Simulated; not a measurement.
# The cost of calculations on MoO

MoO has 2 atoms, and is taken here with a charge of +1 and with spin multiplicity 8, which need not be its ground state. A run at the CCSD(T)/def2-QZVPP level (138 basis functions) needed 5.0 s, on one NVIDIA H100 GPU and 2 threads of an AMD EPYC 7R13 (Zen 3). Every run below took under a minute.

Neighbour distances: Mo–O 1.99 Å. Single points, computed with an electronic-structure code. Settings: unrestricted; core potential.

| Method | Basis | Energy (hartree) | Correlation energy (hartree) | Wall time | Hardware | Notes |
| --- | --- | --- | --- | --- | --- | --- |
| PBE | def2-SVP (45 functions) | −142.73297 | – | 3.2 s | 1 thread, Arm Neoverse V1 |  |
| B97M-V | def2-SVP (45 functions) | −142.79159 | – | 7.5 s | 1 thread, Arm Neoverse V1 |  |
| r²SCAN | def2-SVP (45 functions) | −142.81021 | – | 3.5 s | 1 thread, Arm Neoverse V1 |  |
| HF | def2-SVP (45 functions) | −141.99307 | – | 0.76 s | 1 thread, Arm Neoverse V1 |  |
| B3LYP | def2-SVP (45 functions) | −142.81876 | – | 1.9 s | 1 thread, Arm Neoverse V1 |  |
| PBE0 | def2-SVP (45 functions) | −142.72472 | – | 2.4 s | 1 thread, Arm Neoverse V1 |  |
| ωB97M-V | def2-SVP (45 functions) | −142.69724 | – | 12 s | 1 thread, Arm Neoverse V1 |  |
| B2PLYP | def2-SVP (45 functions) | −142.56176 | – | 3.6 s | 1 thread, Arm Neoverse V1 | 5 frozen orbitals |
| MP2 | def2-SVP (45 functions) | −142.28693 | −0.29386 | 1.2 s | 1 thread, Arm Neoverse V1 | no frozen orbitals; also forces |
| RPA@PBE | def2-SVP (45 functions) | −142.27487 | −0.29834 | 6.0 s | 1 thread, Arm Neoverse V1 | 5 frozen orbitals |
| CCSD(T) | def2-SVP (45 functions) | −142.16678 | −0.17371 | 6.5 s | 1 thread, Arm Neoverse V1 | 5 frozen orbitals |
| CCSD(T) | def2-QZVPP (138 functions) | −142.37662 | −0.25850 | 5.0 s | 1 × NVIDIA H100 + 2 threads, AMD EPYC 7R13 (Zen 3) | 5 frozen orbitals |
| CCSDT(Q) | def2-SVP (45 functions) | −142.16737 | −0.17430 | 31 s | 1 thread, Arm Neoverse V1 | 5 frozen orbitals |

No ratio to PBE/def2-SVP is drawn for the higher levels, because of different hardware or settings or searches for a lower state. CCSDT(Q)/def2-SVP lies 0.59 millihartree below CCSD(T)/def2-SVP.

The CCSD(T)/def2-QZVPP run was launched with `dft run in.yaml --threads 2 --pin off --events-out ev --progress --plain --max-ram 23808MiB --backend cuda --devices 0, --max-vram 18GiB`.

Each time is the wall time of a single run on a shared host, where other jobs can slow it. Other jobs may have used the GPU too. The times of the program are those of a development build of December 2026. Unless noted, its times include a search for a lower state from other starts. Results belong to these settings; their convergence is not shown here.
